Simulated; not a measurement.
How long does CCSD(T) take for AlPNH5?

AlPNH5 (SMILES N[PH][AlH2]) has 8 atoms, and is taken here as neutral and with spin multiplicity 1. A run at the CCSD(T)/def2-TZVPP level (185 basis functions) took 30 s, on 2 threads of an Arm Neoverse V2.

Neighbour distances include: Al–P 2.31 Å, P–N 1.71 Å, P–H 1.43 Å, Al–H 1.59 Å. Single points, computed with an electronic-structure code. Each one ran with 2 threads of an Arm Neoverse V2.

Method     Basis                       Energy (hartree)  Correlation energy (hartree)  HOMO–LUMO gap (eV)  Dipole (D)  Wall time  Notes
LDA        def2-TZVPP (185 functions)  −638.76846        –                             3.14                –           1.2 s
revPBE-D4  def2-TZVPP (185 functions)  −641.45251        –                             3.30                –           1.9 s
B97M-V     def2-TZVPP (185 functions)  −641.42146        –                             3.63                –           9.0 s
r²SCAN-D4  def2-TZVPP (185 functions)  −641.48459        –                             3.72                1.85        4.6 s      also forces
HSE06-D4   def2-TZVPP (185 functions)  −641.24823        –                             4.25                –           3.0 s
LC-ωPBE    def2-TZVPP (185 functions)  −641.35269        –                             9.55                –           2.4 s
PBE0-D4    def2-TZVPP (185 functions)  −641.26482        –                             5.02                –           2.5 s
B2PLYP     def2-TZVPP (185 functions)  −641.28227        –                             –                   –           4.6 s      11 frozen orbitals
MP2        def2-QZVPP (347 functions)  −640.55760        −0.48560                      –                   –           11 s       11 frozen orbitals
RPA@PBE    def2-TZVPP (185 functions)  −640.81596        −0.80543                      –                   –           4.0 s      11 frozen orbitals
CCSD(T)    def2-TZVPP (185 functions)  −640.56442        −0.51251                      –                   –           30 s       11 frozen orbitals

With matching settings and hardware, B2PLYP/def2-TZVPP took about 3.8 times as long as LDA/def2-TZVPP, RPA@PBE/def2-TZVPP about 3.3 times and CCSD(T)/def2-TZVPP about 25 times. No ratio to LDA/def2-TZVPP is drawn for r²SCAN-D4/def2-TZVPP or MP2/def2-QZVPP, since the runs differ in settings.

The CCSD(T)/def2-TZVPP run was launched with:
    dft run in.yaml --threads 2 --pin off --events-out ev --progress --plain --max-ram 4352MiB

Each time is the wall time of a single run on a host shared with other jobs, which makes it rough. The program was a development build of December 2026, and later builds may differ in speed. Unless noted, its times include a search for a lower state from other starts. The results hold for the settings shown, and need not be converged.
